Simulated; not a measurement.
# The cost of calculations on CH4ClNO

CH4ClNO (SMILES Cl.NC=O) has 8 atoms, and is taken here as neutral and with spin multiplicity 1. A run at the CCSD(T)/def2-TZVPPD level (233 basis functions) finished in 63 s, on 4 threads of an Arm Neoverse V2.

Neighbour distances include: C–O 1.22 Å, C–N 1.33 Å, Cl–H 1.35 Å, N–H 1.00 to 1.01 Å. No bond of normal length joins HCl and CH3NO, which come within 1.59 Å. Single points, computed with an electronic-structure code. Hardware for each run: 4 threads of an Arm Neoverse V2.

| Method | Basis | Energy (hartree) | Correlation energy (hartree) | Wall time | Notes |
| --- | --- | --- | --- | --- | --- |
| BLYP-D4 | def2-TZVPPD (233 functions) | −630.77064 | – | 1.6 s |  |
| PBE-D4 | def2-TZVPPD (233 functions) | −630.42995 | – | 1.2 s |  |
| B97M-V | def2-TZVPPD (233 functions) | −630.65078 | – | 6.0 s |  |
| r²SCAN-D4 | def2-TZVPPD (233 functions) | −630.68487 | – | 2.6 s |  |
| HF | STO-3G (28 functions) | −621.84222 | – | 0.10 s |  |
| B3LYP-D4 | def2-TZVPPD (233 functions) | −630.83219 | – | 1.8 s |  |
| HSE06-D4 | def2-TZVPPD (233 functions) | −630.44900 | – | 1.8 s |  |
| ωB97M-V | def2-TZVPPD (233 functions) | −630.71589 | – | 5.5 s |  |
| B2PLYP | def2-TZVPPD (233 functions) | −630.54920 | – | 3.5 s | 8 frozen orbitals |
| MP2 | def2-QZVPPD (403 functions) | −630.01560 | −0.88172 | 10 s | 8 frozen orbitals |
| CCSD(T) | def2-TZVPPD (233 functions) | −629.99878 | −0.88428 | 63 s | 8 frozen orbitals |

On like hardware and at like settings, ωB97M-V/def2-TZVPPD took about 4.4 times as long as PBE-D4/def2-TZVPPD, B2PLYP/def2-TZVPPD about 2.8 times and CCSD(T)/def2-TZVPPD about 50 times. No ratio to PBE-D4/def2-TZVPPD is drawn for MP2/def2-QZVPPD, since the runs differ in settings.

The CCSD(T)/def2-TZVPPD run was launched with `dft run in.yaml --threads 4 --pin off --events-out ev --progress --plain --max-ram 9574MiB`.

Each time is the wall time of a single run on a host shared with other jobs, which makes it rough. The program was a development build of December 2026, and later builds may differ in speed. Unless noted, its times include a search for a lower state from other starts. The results hold for the settings shown, and need not be converged.
